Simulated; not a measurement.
# The cost of calculations on ZrSi2

The system is a crystal of composition ZrSi2. A run at the r²SCAN level (6 atoms, 10×10×10 k mesh) took 47 s, on 1 thread of an Arm Neoverse V2. Every run below took under five minutes.

Cell: 6 atoms, space group Imma, edges of 5.471 Å, angles of 137°, 112.5° and 83.4°, 16.59 Å³ per atom. Single points with forces and stress, computed with an electronic-structure code. Settings: a 10×10×10 k mesh; no spin polarisation. Hardware for each run: 1 thread of an Arm Neoverse V2.
- PBE (plane waves to 420 eV with PAW; also bands on a path, DOS, Bader charges, populations and fields on a grid): 1.7 min; no gap, pressure 0.0 GPa, largest force 0.006 eV/Å
- r²SCAN (plane waves to 500 eV with PAW): 47 s; no gap, pressure −1.2 GPa, largest force 0.096 eV/Å

No cost ratio is given, since the runs differ in settings.

The r²SCAN run was launched with `dft run input.yaml --threads 1 --pin off --max-ram 2560MiB --backend cpu --events-out ev --progress --plain --runs-dir out`.

Each time is the wall time of a single run on a host shared with other jobs, which makes it rough. The program was a development build of December 2026, and later builds may differ in speed. Results belong to these settings; their convergence is not shown here.
